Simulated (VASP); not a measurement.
Timings for WP: PBE, r²SCAN and more

The system is a crystal of composition WP. A run at the r²SCAN level (2 atoms, 12×12×12 k mesh) needed 2.2 min in VASP, with 1 MPI rank on an AMD EPYC (Zen 5). Every run below took under five minutes.

Cell: 2 atoms, space group F-43m, edges of 3.834 Å, angles of 60°, 19.93 Å³ per atom. Single points, run with VASP 6.6.1. Settings: a 12×12×12 k mesh; no spin polarisation.

Method  Basis                  Gap (eV)  Pressure (GPa)  Wall time  Hardware                                                 Notes
PBE     PAW (P, W_sv), 500 eV  none      0.0             28 s       1 MPI rank, Intel Xeon Platinum 8481C (Sapphire Rapids)
PBEsol  PAW (P, W_sv), 500 eV  none      −4.0            31 s       1 MPI rank, Intel Xeon Platinum 8481C (Sapphire Rapids)
r²SCAN  PAW (P, W_sv), 550 eV  none      −2.5            2.2 min    1 MPI rank, AMD EPYC (Zen 5)                             also fields on a grid

No ratio to PBE is drawn for r²SCAN, since the runs differ in hardware and settings. The time of r²SCAN includes a first step with PBE, which took 29 s.

Each step of the r²SCAN run was launched with:
    mpirun -np 1 vasp_std > vasp.out

Times are wall-clock times, each measured once on a shared host, where other jobs can slow it. Results belong to these settings; their convergence is not shown here.
